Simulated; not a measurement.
# What PBE and CCSD(T) cost for C3H9Ga

C3H9Ga has 13 atoms, and is taken here as neutral and with spin multiplicity 1. A run at the CCSD(T)/def2-TZVPP level (267 basis functions) took 74 s, on 8 threads of an Intel Xeon Platinum 8488C (Sapphire Rapids). Every run below took under five minutes.

Neighbour distances: Ga–C 1.98 Å, C–H 1.09 to 1.10 Å. The geometry need not be a minimum. Single points, computed with an electronic-structure code. Hardware for each run: 8 threads of an Intel Xeon Platinum 8488C (Sapphire Rapids).

| Method | Basis | Energy (hartree) | Correlation energy (hartree) | HOMO–LUMO gap (eV) | Wall time | Notes |
| --- | --- | --- | --- | --- | --- | --- |
| LDA | def2-TZVPP (267 functions) | −2040.44730 | – | – | 1.0 s |  |
| PBE-D4 | def2-TZVPP (267 functions) | −2044.17775 | – | – | 1.4 s |  |
| B97M-V | def2-TZVPP (267 functions) | −2044.27461 | – | – | 4.4 s |  |
| r²SCAN-D4 | def2-TZVPP (267 functions) | −2044.55556 | – | – | 2.3 s |  |
| HF | STO-3G (42 functions) | −2018.35161 | – | – | 0.20 s |  |
| B3LYP-D4 | def2-TZVPP (267 functions) | −2044.71855 | – | – | 1.8 s |  |
| PBE0-D4 | def2-TZVPP (267 functions) | −2044.24328 | – | 6.92 | 2.0 s |  |
| ωB97M-V | def2-TZVPP (267 functions) | −2044.45445 | – | – | 3.9 s |  |
| PBE-QIDH | def2-TZVPP (267 functions) | −2043.88631 | – | – | 3.4 s | 12 frozen orbitals |
| MP2 | def2-QZVPP (530 functions) | −2043.24576 | −1.05967 | – | 15 s | 12 frozen orbitals |
| RPA@PBE | def2-TZVPP (267 functions) | −2043.38006 | −1.29396 | – | 3.3 s | 12 frozen orbitals |
| CCSD(T) | def2-TZVPP (267 functions) | −2042.98887 | −0.84869 | – | 74 s | 12 frozen orbitals |

On like hardware and at like settings, PBE-QIDH/def2-TZVPP took about 2.5 times as long as PBE-D4/def2-TZVPP, RPA@PBE/def2-TZVPP about 2.5 times and CCSD(T)/def2-TZVPP about 55 times. No ratio to PBE-D4/def2-TZVPP is drawn for MP2/def2-QZVPP, since the runs differ in settings.

The CCSD(T)/def2-TZVPP run was launched with `dft run in.yaml --threads 8 --pin off --events-out ev --progress --plain --max-ram 19148MiB`.

Each time is the wall time of a single run on a shared host, where other jobs can slow it. The program was a development build of December 2026, and later builds may differ in speed. Unless noted, its times include a search for a lower state from other starts. The results hold for the settings shown, and need not be converged.
